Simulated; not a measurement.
# What PBE and CCSDT(Q) cost for GaPNH

GaPNH has 4 atoms, and is taken here as neutral and with spin multiplicity 3, which need not be its ground state. A run at the CCSDT(Q)/cc-pVDZ level (64 basis functions) needed 2.5 min, on 1 thread of an Arm Neoverse V2. Every run below took under five minutes.

Neighbour distances: Ga–N 1.82 Å, P–N 1.53 Å, Ga–H 1.58 Å. The geometry need not be a minimum. Single points, run with an electronic-structure code. Each one ran with 1 thread of an Arm Neoverse V2.

| Method | Basis | Energy (hartree) | Correlation energy (hartree) | Wall time | Notes |
| --- | --- | --- | --- | --- | --- |
| LDA | cc-pVDZ (64 functions) | −2316.72292 | – | 2.0 s | unrestricted |
| PBE | cc-pVDZ (64 functions) | −2320.95109 | – | 3.2 s | unrestricted |
| r²SCAN | cc-pVDZ (64 functions) | −2321.39395 | – | 7.0 s | unrestricted |
| HF | cc-pVDZ (64 functions) | −2318.93736 | – | 4.2 s | unrestricted |
| HSE06 | cc-pVDZ (64 functions) | −2321.00158 | – | 6.5 s | unrestricted |
| PBE0 | cc-pVDZ (64 functions) | −2321.01079 | – | 3.7 s | unrestricted |
| ωB97M-V | cc-pVDZ (64 functions) | −2321.31606 | – | 18 s | unrestricted |
| B2PLYP | cc-pVDZ (64 functions) | −2320.86051 | – | 6.5 s | 20 frozen orbitals; unrestricted |
| MP2 | cc-pVDZ (64 functions) | −2319.22725 | −0.28989 | 2.5 s | 20 frozen orbitals; unrestricted; no search from other starts; also forces |
| RPA@PBE | cc-pVDZ (64 functions) | −2319.41095 | −0.53366 | 4.3 s | 20 frozen orbitals; unrestricted |
| MRCISD+Q(4,4) | cc-pVDZ (64 functions) | −2319.27093 | – | 4.2 s | frozen core; restricted open-shell |
| CCSD(T) | cc-pVDZ (64 functions) | −2319.28059 | −0.34323 | 21 s | 20 frozen orbitals; unrestricted |
| CCSDT | STO-3G (33 functions) | −2292.37246 | −0.21136 | 26 s | 15 frozen orbitals; restricted open-shell |
| CCSDT(Q) | cc-pVDZ (64 functions) | −2319.28435 | −0.34698 | 2.5 min | 20 frozen orbitals; unrestricted |

No ratio to PBE/cc-pVDZ is drawn for the higher levels, because of different settings or searches for a lower state. ⟨S²⟩ of the unrestricted determinant reaches 2.27, against 2.00 for a pure spin state. CCSDT(Q)/cc-pVDZ lies 3.76 millihartree below CCSD(T)/cc-pVDZ. The T1 diagnostic reaches 0.097, so coupled cluster is less dependable here than usual.

The CCSDT(Q)/cc-pVDZ run was launched with `dft run in.yaml --threads 1 --pin off --events-out ev --progress --plain --max-ram 2393MiB`.

Times are wall-clock times, each measured once on a host shared with other jobs, which makes it rough. The program was a development build of December 2026, and later builds may differ in speed. Unless noted, its times include a search for a lower state from other starts. Results belong to these settings; their convergence is not shown here.
